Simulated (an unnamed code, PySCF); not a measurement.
# How long does PBE0 take for C2H9BrSi2?

C2H9BrSi2 (SMILES [SiH3]CC[SiH2]Br) has 14 atoms, and is taken here as neutral and with spin multiplicity 1. An NMR calculation at the PBE0/pcSseg-1 level (168 basis functions) took 34 s in PySCF, on 1 thread of an Arm Neoverse N1.

Neighbour distances include: Si–Br 2.22 Å, Si–C 1.89 to 1.91 Å, C–C 1.53 Å, Si–H 1.46 Å. NMR calculations, run with PySCF 2.14.0 (with in-house routines). Settings: density fitting.
- PW91 (pcseg-1, 136 functions; also field gradients): 25 s on 1 thread of an Intel Xeon Platinum 8488C (Sapphire Rapids); mean C shielding 177.2 ppm, mean H shielding 28.80 ppm, HOMO–LUMO gap 5.69 eV
- PBE0 (pcSseg-1, 168 functions; also field gradients): 34 s on 1 thread of an Arm Neoverse N1; mean C shielding 176.4 ppm, mean H shielding 28.85 ppm, HOMO–LUMO gap 7.83 eV
- WP04 (def2-TZVP, 238 functions): 32 s on 1 thread of an Intel Xeon Platinum 8488C (Sapphire Rapids); mean C shielding 166.6 ppm, mean H shielding 29.64 ppm, HOMO–LUMO gap 7.19 eV

No ratio to PW91/pcseg-1 is drawn for PBE0/pcSseg-1 or WP04/def2-TZVP, since the runs differ in hardware or settings.

Another geometry was used too. Neighbour distances include: Si–Br 2.22 Å, Si–C 1.89 to 1.90 Å, C–C 1.53 Å, Si–H 1.46 to 1.47 Å. Single point, run with the unnamed code. Settings: def2-SVP (141 functions); no search from other starts. r²SCAN-D4 result: energy −3234.14568 hartree.

The r²SCAN-D4/def2-SVP run was launched with `dft run input.yaml --threads 2 --pin off --max-ram 4350MiB --events-out events.jsonl --progress --plain --runs-dir runs`.

Each time is the wall time of a single run on a host shared with other jobs, which makes it rough. The results hold for the settings shown, and need not be converged.
